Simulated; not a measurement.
# Si2H6SO4: results and run times by method

Si2H6SO4 (SMILES O[SiH2]S[Si](O)(O)O) has 13 atoms, and is taken here as neutral and with spin multiplicity 1. A run at the CCSD(T)/def2-TZVPP level (334 basis functions) took 9.0 s, on one NVIDIA H100 GPU and 2 threads of an AMD EPYC 7R13 (Zen 3). Every run below took under ten seconds.

Neighbour distances: Si–S 2.14 Å, Si–O 1.62 to 1.65 Å, Si–H 1.48 Å, O–H 0.96 to 0.97 Å. Single points, run with an electronic-structure code. Each run used one NVIDIA H100 GPU and 2 threads of an AMD EPYC 7R13 (Zen 3).

| Method | Basis | Energy (hartree) | Correlation energy (hartree) | HOMO–LUMO gap (eV) | Dipole (D) | Wall time | Notes |
| --- | --- | --- | --- | --- | --- | --- | --- |
| PBE-D4 | def2-TZVPP (334 functions) | −1281.35858 | – | 5.34 | 1.11 | 2.0 s | also forces |
| r²SCAN-D4 | def2-TZVPP (334 functions) | −1281.92496 | – | 6.03 | 1.13 | 2.1 s | also forces |
| PBE0-D4 | def2-TZVPP (334 functions) | −1281.44818 | – | 7.48 | – | 2.0 s |  |
| ωB97M-V | def2-TZVPP (334 functions) | −1281.99804 | – | 11.34 | 1.22 | 4.5 s | also forces |
| ωB97X-V | def2-TZVPP (334 functions) | −1281.88564 | – | 11.84 | – | 3.0 s |  |
| B2PLYP | def2-TZVPP (334 functions) | −1281.58518 | – | – | – | 2.8 s | 19 frozen orbitals |
| MP2 | def2-QZVPP (618 functions) | −1280.34309 | −1.48970 | – | – | 4.4 s | 19 frozen orbitals |
| CCSD(T) | def2-TZVPP (334 functions) | −1280.27389 | −1.46503 | – | – | 9.0 s | 19 frozen orbitals |

No ratio to PBE-D4/def2-TZVPP is drawn for the higher levels, because of different settings or a GPU on a shared host.

The CCSD(T)/def2-TZVPP run was launched with `dft run in.yaml --threads 2 --pin off --events-out ev --progress --plain --max-ram 20480MiB --backend cuda --devices 0, --max-vram 18GiB`.

Times are wall-clock times, each measured once on a shared host, where other jobs can slow it. Other jobs may have used the GPU too. The program was a development build of December 2026, and later builds may differ in speed. Unless noted, its times include a search for a lower state from other starts. The results hold for the settings shown, and need not be converged.
